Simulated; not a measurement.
# How long does CCSD(T) take for C4H4N2O?

C4H4N2O (SMILES O=Cc1c[nH]cn1) has 11 atoms, and is taken here as neutral and with spin multiplicity 1. A run at the CCSD(T)/def2-SVP level (118 basis functions) needed 40 s, on 2 threads of an Intel Xeon at 2.5 GHz (Skylake/Cascade Lake). Every run below took under a minute.

Neighbour distances include: C–O 1.21 Å, C–N 1.31 to 1.38 Å, C–C 1.39 to 1.47 Å, N–H 1.01 Å. Single points, computed with an electronic-structure code. Each run used 2 threads of an Intel Xeon at 2.5 GHz (Skylake/Cascade Lake).

| Method | Basis | Energy (hartree) | Correlation energy (hartree) | Wall time | Notes |
| --- | --- | --- | --- | --- | --- |
| MP2 | def2-TZVPP (273 functions) | −338.92992 | −1.25234 | 25 s | 7 frozen orbitals |
| CCSD(T) | def2-SVP (118 functions) | −338.37993 | −1.08836 | 40 s | 7 frozen orbitals |

No ratio is drawn from the two times, since the runs differ in settings.

Another geometry was used too. Neighbour distances include: C–O 1.21 Å, C–N 1.29 to 1.37 Å, C–C 1.38 to 1.45 Å, N–H 1.01 Å. Single point, run with an electronic-structure code. Settings: def2-SVP (118 functions); no search from other starts. r²SCAN-D4 took 4.2 s on 2 threads of an Intel Xeon at 2.5 GHz (Skylake/Cascade Lake). Result: energy −339.11394 hartree, HOMO–LUMO gap 3.79 eV.

The CCSD(T)/def2-SVP run was launched with `dft run input.yaml --threads 2 --pin off --max-ram 5220MiB --events-out events.jsonl --progress --plain --runs-dir runs`.

Times are wall-clock times, each measured once on a host shared with other jobs, which makes it rough. The program was a development build of December 2026, and later builds may differ in speed. Unless noted, its times include a search for a lower state from other starts. Results belong to these settings; their convergence is not shown here.
